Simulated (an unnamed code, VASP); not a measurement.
LiLuF4 at 2 levels of theory: results, times and hardware

The system is a crystal of composition LiLuF4. A relaxation of cell and atoms at the r²SCAN+rVV10 level (6 atoms, 8×8×6 k mesh) finished in 6.5 min in the unnamed code, on 2 threads of an Intel Xeon at 2.7 GHz.

Starting cell: 6 atoms, space group C2/m, edges of 5.631, 5.631 and 5.589 Å, angles of 120.2°, 120.2° and 34.9°, 14.35 Å³ per atom. Relaxation of cell and atoms, run with the unnamed code. Settings: plane waves to 500 eV with PAW; an 8×8×6 k mesh; no spin polarisation. r²SCAN+rVV10 took 6.5 min on 2 threads of an Intel Xeon at 2.7 GHz. Result: relaxed volume 12.58 Å³/atom, gap 6.59 eV.

The cell is the same as at the start above. Single point with forces and stress, computed with VASP 6.6.1. Settings: plane waves to 750 eV with PAW (F, Li_sv, Lu); an 8×8×6 k mesh; no spin polarisation; PBEsol. Result: gap 5.91 eV, pressure 0.5 GPa, largest force 0.116 eV/Å.

The r²SCAN+rVV10 run was launched with:
    dft run input.yaml --threads 2 --pin off --max-ram 2211MiB --backend cpu --events-out ev --progress --plain --runs-dir out

Times are wall-clock times, each measured once on a host shared with other jobs, which makes it rough. The times of the unnamed code are those of a development build of December 2026. Gaps are read on the k mesh, which can miss the band edges. Results belong to these settings; their convergence is not shown here.
